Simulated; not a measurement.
# How long does CCSD(T) take for C3H5FO3?

C3H5FO3 (SMILES COC(=O)OCF) has 12 atoms, and is taken here as neutral and with spin multiplicity 1. A run at the CCSD(T)/def2-SVP level (123 basis functions) finished in 19 s, on 2 threads of an Intel Xeon.

Neighbour distances: C–F 1.37 Å, C–O 1.21 to 1.43 Å, C–H 1.10 to 1.11 Å. Single points, run with an electronic-structure code. Each one ran with 2 threads of an Intel Xeon.

| Method | Basis | Energy (hartree) | Correlation energy (hartree) | Wall time | Notes |
| --- | --- | --- | --- | --- | --- |
| MP2 | def2-TZVPP (287 functions) | −442.17516 | −1.43576 | 9.9 s | 7 frozen orbitals |
| CCSD(T) | def2-SVP (123 functions) | −441.40799 | −1.19991 | 19 s | 7 frozen orbitals |

No ratio is drawn from the two times, since the runs differ in settings.

Another geometry was used too. Neighbour distances: C–F 1.36 Å, C–O 1.19 to 1.43 Å, C–H 1.09 to 1.10 Å. Single point, computed with an electronic-structure code. Settings: def2-SVP (123 functions); no search from other starts. r²SCAN-D4 took 2.0 s on 2 threads of an Intel Xeon. Result: energy −442.29458 hartree.

The CCSD(T)/def2-SVP run was launched with `dft run input.yaml --threads 2 --pin off --max-ram 4350MiB --events-out events.jsonl --progress --plain --runs-dir runs`.

Each time is the wall time of a single run on a host shared with other jobs, which makes it rough. The program was a development build of December 2026, and later builds may differ in speed. Unless noted, its times include a search for a lower state from other starts. Results belong to these settings; their convergence is not shown here.
